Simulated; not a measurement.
# SnO12I4: results and run times by method

The system is a periodic cell of composition SnO12I4. A run at the r²SCAN level (17 atoms, 5×4×3 k mesh) needed 41 s, on 2 threads of an Intel Xeon 6975P-C (Granite Rapids). Every run below took under five minutes.

Cell: 17 atoms, space group P-1, edges of 5.058, 6.281 and 8.386 Å, angles of 87.7°, 88.6° and 89°, 15.65 Å³ per atom. Single points with forces, stress, populations, fields on a grid and field gradients, computed with an electronic-structure code. Settings: a 5×4×3 k mesh. Hardware for each run: 2 threads of an Intel Xeon 6975P-C (Granite Rapids).
- PBE+SOC (plane waves to 420 eV with fully relativistic PAW; noncollinear spin): 4.5 min; gap 2.75 eV, pressure 2.2 GPa, largest force 0.042 eV/Å
- r²SCAN (plane waves to 500 eV with PAW; no spin polarisation): 41 s; gap 3.21 eV, pressure −3.1 GPa, largest force 0.907 eV/Å

No cost ratio is given, since the runs differ in settings.

The r²SCAN run was launched with `dft run input.yaml --threads 2 --pin off --max-ram 5120MiB --backend cpu --events-out ev --progress --plain --runs-dir out`.

Times are wall-clock times, each measured once on a shared host, where other jobs can slow it. The times of the program are those of a development build of December 2026. With spin, its times can include a search for a lower state. Gaps are read on the k mesh, which can miss the band edges. Results belong to these settings; their convergence is not shown here.
